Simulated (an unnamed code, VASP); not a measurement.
# What r²SCAN cost for Al7As7

The system is a slab of composition Al7As7. A relaxation of the atoms at the r²SCAN level (14 atoms, 7×5×1 k mesh) needed 6.1 min in the unnamed code, on 2 threads of an Intel Xeon Platinum 8488C (Sapphire Rapids).

Starting cell: 14 atoms, edges of 4.015, 5.678 and 27.045 Å, angles of 90°. Relaxation of the atoms, run with the unnamed code. Further output: fields on a grid. Settings: plane waves to 500 eV with PAW; a 7×5×1 k mesh; no spin polarisation. r²SCAN took 6.1 min on 2 threads of an Intel Xeon Platinum 8488C (Sapphire Rapids). Result: gap 1.37 eV.

Another structure of this composition, at the start: 14 atoms, edges of 4.018, 5.682 and 27.053 Å, angles of 90°. Relaxation of the atoms, computed with VASP 6.6.1. Settings: plane waves to 520 eV with PAW (Al, As); a 7×5×1 k mesh; no spin polarisation; PBEsol. Result: gap 0.88 eV.

The r²SCAN run was launched with `dft run input.yaml --threads 2 --pin off --max-ram 5120MiB --backend cpu --events-out ev --progress --plain --runs-dir out`.

Each time is the wall time of a single run on a host shared with other jobs, which makes it rough. The times of the unnamed code are those of a development build of December 2026. Gaps lie between the cell's highest filled and lowest empty level on the k mesh. The results hold for the settings shown, and need not be converged.
